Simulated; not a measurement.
# How long does HSE06 take for MnGa143N144?

The system is a supercell of composition MnGa143N144. A run at the HSE06 level (288 atoms, 1×1×1 shifted k mesh) finished in 12 min, on one NVIDIA GB200 GPU and 8 threads of an Arm Neoverse V2.

Cell: 288 atoms, edges of 12.731, 16.538 and 15.557 Å, angles of 90°, 11.37 Å³ per atom. Single point with forces, populations and analysis of states, run with an electronic-structure code. Settings: plane waves to 420 eV with PAW; a 1×1×1 shifted k mesh; no spin polarisation; symmetry off. HSE06 took 12 min on one NVIDIA GB200 GPU and 8 threads of an Arm Neoverse V2. Result: gap 2.87 eV, largest force 0.561 eV/Å.

The forces show that the atoms are well away from equilibrium.

Starting cell: 288 atoms, edges of 12.731, 16.538 and 15.557 Å, angles of 90°, 11.37 Å³ per atom. Its atoms' positions may differ from those above. Relaxation of the atoms, run with an electronic-structure code. Further output: populations. Settings: plane waves to 420 eV with PAW; a 1×1×1 shifted k mesh; no spin polarisation; symmetry off. PBEsol took 19 s on one NVIDIA GB200 GPU and 8 threads of an Arm Neoverse V2. Result: gap 0.42 eV.

The HSE06 run was launched with `dft run in.yaml --threads 8 --pin off --max-ram 118750MiB --runs-dir r --events-out ev --progress --plain --backend cuda --devices 0, --max-vram 170GiB`.

Times are wall-clock times, each measured once on a host shared with other jobs, which makes it rough. Other jobs may have used the GPU too. The program was a development build of December 2026, and later builds may differ in speed. Gaps lie between the cell's highest filled and lowest empty level on the k mesh. The results hold for the settings shown, and need not be converged.
